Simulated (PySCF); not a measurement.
# Timings for DyNH6: PBE and M06-L

DyNH6 has 8 atoms, and is taken here as neutral and with spin multiplicity 1. A run at the M06-L level (77 basis functions) needed 4.8 s in PySCF, on 2 threads of an Arm Neoverse V2, building on an earlier run.

Neighbour distances: Dy–N 2.48 Å, Dy–H 2.03 Å, N–H 1.02 Å. Single points with forces, computed with PySCF 2.14.0. Settings: Dy lcecp-1-SVP with ECP55, H def2-SVP, N def2-SVP (77 functions); density fitting; 9 f electrons in the core, outside the multiplicity; started from an earlier run. Each one ran with 2 threads of an Arm Neoverse V2.

| Method | Energy (hartree) | HOMO–LUMO gap (eV) | Dipole (D) | Wall time |
| --- | --- | --- | --- | --- |
| PBE | −95.27021 | 3.72 | 5.45 | 3.1 s |
| M06-L | −95.34953 | 4.57 | 5.30 | 4.8 s |

No ratio is drawn from the two times, because of a start from an earlier run.

The M06-L run was launched with `OMP_NUM_THREADS=2 python run.py`.

Times are wall-clock times, each measured once on a host shared with other jobs, which makes it rough. The results hold for the settings shown, and need not be converged.
